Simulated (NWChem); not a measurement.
# C2H5BClN at 2 levels of theory: results, times and hardware

C2H5BClN has 10 atoms, and is taken here as neutral and with spin multiplicity 1. A run at the MP2/6-31G* level (84 basis functions) finished in 14 s in NWChem, on 1 thread of an Intel Xeon Platinum 8488C (Sapphire Rapids). Every run below took under a minute.

Neighbour distances include: B–Cl 1.77 Å, B–N 1.38 Å, C–C 1.20 Å, N–H 1.01 Å. No bond of normal length joins BNH3Cl and C2H2, which come within 3.19 Å. Single point, computed with NWChem 7.3.0. Settings: 6-31G* (84 functions). MP2 (9 frozen orbitals) took 14 s on 1 thread of an Intel Xeon Platinum 8488C (Sapphire Rapids). Result: energy −617.87724 hartree, correlation energy −0.61288 hartree.

Another geometry was used too. Neighbour distances include: B–Cl 1.77 Å, B–N 1.38 Å, C–C 1.20 Å, N–H 1.01 Å. No bond of normal length joins BNH3Cl and C2H2, which come within 2.81 Å. Single point, computed with NWChem 7.3.0. Settings: pcseg-1. B97-D took 21 s on 1 thread of an Intel Xeon Platinum 8488C (Sapphire Rapids). Result: energy −618.88880 hartree.

The MP2/6-31G* run was launched with `nwchem c2h5bcln.nw > c2h5bcln.out`.

Each time is the wall time of a single run on a host shared with other jobs, which makes it rough. The results hold for the settings shown, and need not be converged.
